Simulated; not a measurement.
C5H15NTi: results and run times by method

C5H15NTi has 22 atoms, and is taken here as neutral and with spin multiplicity 1. A run at the CCSD(T)/def2-SVP level (190 basis functions) finished in 3.1 min, on 4 threads of an Arm Neoverse V1, building on an earlier run. Every run below took under five minutes.

Neighbour distances: Ti–N 1.86 Å, Ti–C 2.07 to 2.95 Å, C–N 1.44 Å, C–H 1.10 to 1.11 Å. Single points, run with an electronic-structure code. Settings: no search from other starts. Hardware for each run: 4 threads of an Arm Neoverse V1.

Method     Basis                      Energy (hartree)  Correlation energy (hartree)  HOMO–LUMO gap (eV)  Dipole (D)  Wall time  Notes
PBE-D4     def2-TZVP (321 functions)  −1103.31763       –                             2.96                –           6.0 s      started from an earlier run
r²SCAN-D4  def2-TZVP (321 functions)  −1103.69365       –                             3.38                –           12 s       started from an earlier run
HF         6-31G (111 functions)      −1100.72594       –                             12.01               –           1.4 s
BHLYP-D4   def2-TZVP (321 functions)  −1103.67069       –                             7.94                –           11 s       started from an earlier run
PBE0-D4    def2-TZVP (321 functions)  −1103.36031       –                             5.43                1.67        16 s       started from an earlier run; also forces
ωB97X-V    def2-TZVP (321 functions)  −1103.66237       –                             10.11               –           26 s       started from an earlier run
B2PLYP     def2-TZVP (321 functions)  −1103.43311       –                             –                   –           19 s       11 frozen orbitals; started from an earlier run
MP2        def2-TZVP (321 functions)  −1102.46034       −1.47692                      –                   –           11 s       11 frozen orbitals; started from an earlier run
RPA@PBE    def2-TZVP (321 functions)  −1103.29295       −2.42553                      –                   –           18 s       11 frozen orbitals; started from an earlier run
CCSD(T)    def2-SVP (190 functions)   −1101.95129       −1.36028                      –                   –           3.1 min    11 frozen orbitals; started from an earlier run

No ratio to PBE-D4/def2-TZVP is drawn for the higher levels, because of different settings or a start from an earlier run.

The CCSD(T)/def2-SVP run was launched with:
    dft run in.yaml --threads 4 --pin off --events-out ev --progress --plain --max-ram 4787MiB

Each time is the wall time of a single run on a shared host, where other jobs can slow it. The program was a development build of December 2026, and later builds may differ in speed. Results belong to these settings; their convergence is not shown here.
